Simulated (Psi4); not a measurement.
C2H3S at 3 levels of theory: results, times and hardware

C2H3S (SMILES C=[C]S) has 6 atoms, and is taken here as neutral and with spin multiplicity 4, which need not be its ground state. A run at the B3LYP/6-31G* level (55 basis functions) needed 13 s in Psi4, on 1 thread of an AMD EPYC 9R45 (Zen 5).

Neighbour distances: C–S 1.69 Å, C–C 1.30 Å, S–H 1.34 Å, C–H 1.08 to 1.09 Å. Single points with forces, computed with Psi4 1.11. Settings: unrestricted.

Method  Basis                     Energy (hartree)  Dipole (D)  Wall time  Hardware                                               Notes
PBE     def2-SVPD (91 functions)  −475.49891        0.46        35 s       1 thread, Intel Xeon Platinum 8488C (Sapphire Rapids)
r²SCAN  def2-SVPD (91 functions)  −475.70786        0.59        78 s       1 thread, Intel Xeon Platinum 8488C (Sapphire Rapids)
B3LYP   6-31G* (55 functions)     −475.93924        0.68        13 s       1 thread, AMD EPYC 9R45 (Zen 5)                        Cartesian functions

No ratio to PBE/def2-SVPD is drawn for r²SCAN/def2-SVPD or B3LYP/6-31G*, since the runs differ in hardware or settings.

The B3LYP/6-31G* run was launched with:
    psi4 job.in job.out -n 1

Times are wall-clock times, each measured once on a shared host, where other jobs can slow it. The results hold for the settings shown, and need not be converged.
